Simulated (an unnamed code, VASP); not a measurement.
# Hf9O15 at 2 levels of theory: results, times and hardware

The system is a slab of composition Hf9O15. A run at the r²SCAN+rVV10 level (24 atoms, 9×9×1 k mesh) finished in 8.7 s in the unnamed code, on one NVIDIA H100 GPU and 4 threads of an AMD EPYC 7R13 (Zen 3).

Cell: 24 atoms, edges of 6.182, 6.182 and 25.873 Å, angles of 90°, 90° and 120°. Single point with forces, computed with the unnamed code. Settings: plane waves to 500 eV with PAW (an earlier set); a 9×9×1 k mesh; no spin polarisation. r²SCAN+rVV10 took 8.7 s on one NVIDIA H100 GPU and 4 threads of an AMD EPYC 7R13 (Zen 3). Result: no gap, largest force 1.397 eV/Å.

The forces show that the atoms are well away from equilibrium.

Another structure of this composition: 24 atoms, edges of 6.244, 6.244 and 29.727 Å, angles of 90°, 90° and 120°. Single point with forces and stress, computed with VASP 6.6.1. Settings: plane waves to 520 eV with PAW (Hf_pv, O); a 6×6×1 k mesh; no spin polarisation; PBE. Result: gap 0.60 eV, largest force 0.146 eV/Å.

Times are wall-clock times, each measured once on a shared host, where other jobs can slow it. Other jobs may have used the GPU too. The times of the unnamed code are those of a development build of December 2026. Gaps lie between the cell's highest filled and lowest empty level on the k mesh. Results belong to these settings; their convergence is not shown here.
